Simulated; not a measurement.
# C4H5BrN2S: results and run times by method

C4H5BrN2S (SMILES CSc1c[nH]nc1Br) has 13 atoms, and is taken here as neutral and with spin multiplicity 1. A run at the r²SCAN-D4/def2-SVP level (159 basis functions) took 2.6 s, on 4 threads of an Arm Neoverse V1. Every run below took under ten seconds.

Neighbour distances include: C–Br 1.87 Å, C–S 1.76 to 1.82 Å, N–N 1.33 Å, C–N 1.32 to 1.35 Å. Single points, computed with an electronic-structure code. Each run used 4 threads of an Arm Neoverse V1.

| Method | Basis | Energy (hartree) | Wall time | Notes |
| --- | --- | --- | --- | --- |
| r²SCAN-D4 | def2-SVP (159 functions) | −3236.44650 | 2.6 s | no search from other starts |
| HF | STO-3G (62 functions) | −3197.82967 | 0.36 s |  |

No cost ratio is given, since the runs differ in settings.

The r²SCAN-D4/def2-SVP run was launched with `dft run input.yaml --threads 4 --pin off --max-ram 7830MiB --events-out events.jsonl --progress --plain --runs-dir runs`.

Each time is the wall time of a single run on a shared host, where other jobs can slow it. The times of the program are those of a development build of December 2026. Unless noted, its times include a search for a lower state from other starts. Results belong to these settings; their convergence is not shown here.
